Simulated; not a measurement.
# Timings for EuZn2Al2: PBE, r²SCAN and more

The system is a crystal of composition EuZn2Al2. A relaxation of cell and atoms at the r²SCAN level (5 atoms, 10×10×10 k mesh) finished in 1.7 min, on 8 threads of an Arm Neoverse V1. Every run below took under five minutes.

Starting cell: 5 atoms, space group I4/mmm, edges of 6.312 Å, angles of 141.1°, 141.1° and 56.3°, 19.71 Å³ per atom. Relaxations of cell and atoms, run with an electronic-structure code. Further output: populations. Settings: a 10×10×10 k mesh; spin-polarised. Hardware for each run: 8 threads of an Arm Neoverse V1.
- PBE (plane waves to 420 eV with PAW): 37 s; relaxed volume 19.76 Å³/atom, no gap, net moment 6.90 μB
- PBEsol (plane waves to 420 eV with PAW; also fields on a grid): 40 s; relaxed volume 18.88 Å³/atom, no gap, net moment 6.87 μB
- r²SCAN (plane waves to 500 eV with PAW; also fields on a grid): 1.7 min; relaxed volume 19.42 Å³/atom, no gap, net moment 6.92 μB

No ratio to PBE is drawn for r²SCAN, since the runs differ in settings.

The r²SCAN run was launched with `dft run input.yaml --threads 8 --pin off --max-ram 14336MiB --backend cpu --events-out ev --progress --plain --runs-dir out`.

Each time is the wall time of a single run on a shared host, where other jobs can slow it. The times of the program are those of a development build of December 2026. Some runs may not have reached the lowest state. Results belong to these settings; their convergence is not shown here.
